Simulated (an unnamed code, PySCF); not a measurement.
# How long does CCSD(T) take for C4H6BClO?

C4H6BClO (SMILES C#CCCOBCl) has 13 atoms, and is taken here as neutral and with spin multiplicity 1. A run at the CCSD(T)/def2-SVP level (132 basis functions) took 17 s in the unnamed code, on 4 threads of an Arm Neoverse V2.

Neighbour distances include: B–Cl 1.77 Å, C–O 1.41 Å, B–O 1.34 Å, C–C 1.21 to 1.53 Å. Single points, computed with the unnamed code. Hardware for each run: 4 threads of an Arm Neoverse V2.
- MP2 (def2-TZVPP, 312 functions; 11 frozen orbitals): 6.3 s; energy −715.30416 hartree, correlation energy −1.15993 hartree
- CCSD(T) (def2-SVP, 132 functions; 11 frozen orbitals): 17 s; energy −714.71520 hartree, correlation energy −1.01578 hartree

No ratio is drawn from the two times, since the runs differ in settings.

Another geometry was used too. Neighbour distances include: B–Cl 1.74 Å, C–O 1.42 Å, B–O 1.32 Å, C–C 1.20 to 1.53 Å. NMR calculation with field gradients, run with PySCF 2.14.0 (with in-house routines). Settings: pcSseg-1 (156 functions); density fitting; PBE0. Result: mean C shielding 123.7 ppm, mean H shielding 28.19 ppm, HOMO–LUMO gap 7.90 eV.

Neighbour distances include: B–Cl 1.74 Å, C–O 1.42 Å, B–O 1.32 Å, C–C 1.20 to 1.53 Å. Single point, computed with the unnamed code. Settings: def2-SVP (132 functions); no search from other starts. r²SCAN-D4 took 1.6 s on 4 threads of an Arm Neoverse V2. Result: energy −715.80384 hartree.

The CCSD(T)/def2-SVP run was launched with `dft run input.yaml --threads 4 --pin off --max-ram 7830MiB --events-out events.jsonl --progress --plain --runs-dir runs`.

Each time is the wall time of a single run on a shared host, where other jobs can slow it. The unnamed code was a development build of December 2026, and later builds may differ in speed. Unless noted, its times include a search for a lower state from other starts. Results belong to these settings; their convergence is not shown here.
